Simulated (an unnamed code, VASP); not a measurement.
# What r²SCAN cost for Zn3Al6S3

The system is an interface cell of composition Zn3Al6S3. A relaxation of the atoms and part of the cell at the r²SCAN level (12 atoms, 9×9×2 k mesh) finished in 7.1 min in the unnamed code, on 8 threads of an Intel Xeon at 2.7 GHz.

Cell: 12 atoms, edges of 3.745, 3.745 and 15.674 Å, angles of 90°. Single point with forces, stress and fields on a grid, run with VASP 6.6.1. Settings: plane waves to 400 eV with PAW (Al, S, Zn); a 9×9×2 k mesh; no spin polarisation; LDA. Result: no gap, largest force 0.023 eV/Å.

Another structure of this composition, at the start: 12 atoms, edges of 3.810, 3.810 and 14.740 Å, angles of 90°. Relaxation of the atoms and part of the cell, computed with the unnamed code. Further output: populations. Settings: plane waves to 500 eV with PAW; a 9×9×2 k mesh; no spin polarisation. r²SCAN took 7.1 min on 8 threads of an Intel Xeon at 2.7 GHz. Result: no gap.

The r²SCAN run was launched with `dft run input.yaml --threads 8 --pin off --max-ram 20480MiB --backend cpu --events-out ev --progress --plain --runs-dir out`.

Times are wall-clock times, each measured once on a host shared with other jobs, which makes it rough. The times of the unnamed code are those of a development build of December 2026. The results hold for the settings shown, and need not be converged.
